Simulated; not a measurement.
# How long does PBE0 take for C2H5AlO2?

C2H5AlO2 has 10 atoms, and is taken here as neutral and with spin multiplicity 1. A geometry optimisation at the PBE0-D4/def2-TZVP level (191 basis functions) finished in 86 s, on 1 thread of an Arm Neoverse V2.

Neighbour distances at the start include: Al–O 1.99 Å, Al–C 1.96 Å, C–O 1.28 to 1.45 Å, Al–H 1.59 Å. Geometry optimisations, run with an electronic-structure code. Settings: def2-TZVP (191 functions).

| Method | Energy (hartree) | Dipole (D) | Wall time | Hardware |
| --- | --- | --- | --- | --- |
| LDA | −469.32736 | 2.72 | 37 s | 1 thread, Arm Neoverse V1 |
| PBE0-D4 | −471.82051 | 2.71 | 86 s | 1 thread, Arm Neoverse V2 |

No cost ratio is given, since the runs differ in hardware.

The PBE0-D4 run was launched with `dft run input.yaml --threads 1 --pin off --max-ram 2560MiB --backend cpu --events-out ev --progress --plain --runs-dir out`.

Times are wall-clock times, each measured once on a shared host, where other jobs can slow it. The times of the program are those of a development build of December 2026. Unless noted, its times include a search for a lower state from other starts. Results belong to these settings; their convergence is not shown here.
